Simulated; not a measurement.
# What PBE and B2PLYP cost for C19H15Br

C19H15Br has 35 atoms, and is taken here with a charge of +1 and with spin multiplicity 2. A run at the B2PLYP/def2-TZVP level (727 basis functions) finished in 40 s, on one NVIDIA H100 GPU and 2 threads of an AMD EPYC 7R13 (Zen 3), building on an earlier run.

Neighbour distances: C–Br 2.06 Å, C–C 1.39 to 1.52 Å, C–H 1.09 Å. Single points, run with an electronic-structure code. Settings: def2-TZVP (727 functions); unrestricted; no search from other starts; density fitting. Hardware for each run: one NVIDIA H100 GPU and 2 threads of an AMD EPYC 7R13 (Zen 3).
- PBE-D4 (started from an earlier run): 25 s; energy −3305.88450 hartree
- PBE0-D4: 29 s; energy −3306.02178 hartree
- B2PLYP (28 frozen orbitals; started from an earlier run): 40 s; energy −3306.11251 hartree

No ratio to PBE-D4 is drawn for PBE0-D4 or B2PLYP, because of different settings or a start from an earlier run. A busy host probably lengthened the runs of PBE-D4, PBE0-D4 and B2PLYP.

The B2PLYP run was launched with `dft run in.yaml --threads 2 --pin off --events-out ev --progress --plain --max-ram 32768MiB --backend cuda --devices 0, --max-vram 18GiB`.

Times are wall-clock times, each measured once on a shared host, where other jobs can slow it. Other jobs may have used the GPU too. The times of the program are those of a development build of December 2026. The results hold for the settings shown, and need not be converged.
